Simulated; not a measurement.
# The cost of calculations on C3H7NO2

C3H7NO2 (SMILES N=C(O)CCO) has 13 atoms, and is taken here as neutral and with spin multiplicity 1. A run at the CCSD(T)/def2-TZVPP level (284 basis functions) took 6.6 min, on 4 threads of an Arm Neoverse V1.

Neighbour distances include: C–O 1.35 to 1.40 Å, C–N 1.27 Å, C–C 1.50 to 1.52 Å, O–H 0.96 to 0.97 Å. Single points, run with an electronic-structure code. Each run used 4 threads of an Arm Neoverse V1.

| Method | Basis | Energy (hartree) | Correlation energy (hartree) | HOMO–LUMO gap (eV) | Dipole (D) | Wall time | Notes |
| --- | --- | --- | --- | --- | --- | --- | --- |
| PBE-D4 | def2-TZVPP (284 functions) | −323.49507 | – | 4.96 | 3.51 | 3.1 s | also forces |
| r²SCAN-D4 | def2-TZVPP (284 functions) | −323.69161 | – | 5.59 | 3.56 | 6.0 s | also forces |
| B3LYP-D4 | def2-TZVPP (284 functions) | −323.88253 | – | 7.18 | 3.57 | 6.0 s | also forces |
| PBE0-D4 | def2-TZVPP (284 functions) | −323.50714 | – | 7.75 | – | 3.3 s |  |
| ωB97X-V | def2-TZVPP (284 functions) | −323.76227 | – | 12.29 | – | 9.0 s |  |
| B2PLYP | def2-TZVPP (284 functions) | −323.61621 | – | – | – | 7.5 s | 6 frozen orbitals |
| MP2 | def2-QZVPP (552 functions) | −323.26675 | −1.26920 | – | – | 34 s | 6 frozen orbitals |
| CCSD(T) | def2-TZVPP (284 functions) | −323.24657 | −1.26381 | – | – | 6.6 min | 6 frozen orbitals |

On like hardware and at like settings, r²SCAN-D4/def2-TZVPP took about 1.9 times as long as PBE-D4/def2-TZVPP, and B3LYP-D4/def2-TZVPP about 1.9 times. No ratio to PBE-D4/def2-TZVPP is drawn for the other higher levels, since the runs differ in settings.

The CCSD(T)/def2-TZVPP run was launched with `dft run in.yaml --threads 4 --pin off --events-out ev --progress --plain --max-ram 10444MiB`.

Each time is the wall time of a single run on a host shared with other jobs, which makes it rough. The times of the program are those of a development build of December 2026. Unless noted, its times include a search for a lower state from other starts. Results belong to these settings; their convergence is not shown here.
